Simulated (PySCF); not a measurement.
# Timings for C8H12O3: mPW1PW91 and PBE0

C8H12O3 (SMILES CC(=O)OC1CCCCC1=O) has 23 atoms, and is taken here as neutral and with spin multiplicity 1. An NMR calculation at the PBE0/cc-pVDZ level (214 basis functions) finished in 2.1 min in PySCF, on 1 thread of an Intel Xeon at 2.5 GHz. Every run below took under five minutes.

Neighbour distances: C–O 1.20 to 1.43 Å, C–C 1.50 to 1.54 Å, C–H 1.09 to 1.10 Å. NMR calculations, computed with PySCF 2.14.0 (with in-house routines). Settings: density fitting. Each run used 1 thread of an Intel Xeon at 2.5 GHz.
- PBE0 (cc-pVDZ, 214 functions): 2.1 min; mean C shielding 123.3 ppm, mean H shielding 29.49 ppm, HOMO–LUMO gap 6.49 eV
- mPW1PW91 (6-31G*, 178 functions): 2.0 min; mean C shielding 123.3 ppm, mean H shielding 30.09 ppm, HOMO–LUMO gap 6.53 eV

No ratio is drawn from the two times, since the runs differ in settings.

Times are wall-clock times, each measured once on a shared host, where other jobs can slow it. Results belong to these settings; their convergence is not shown here.
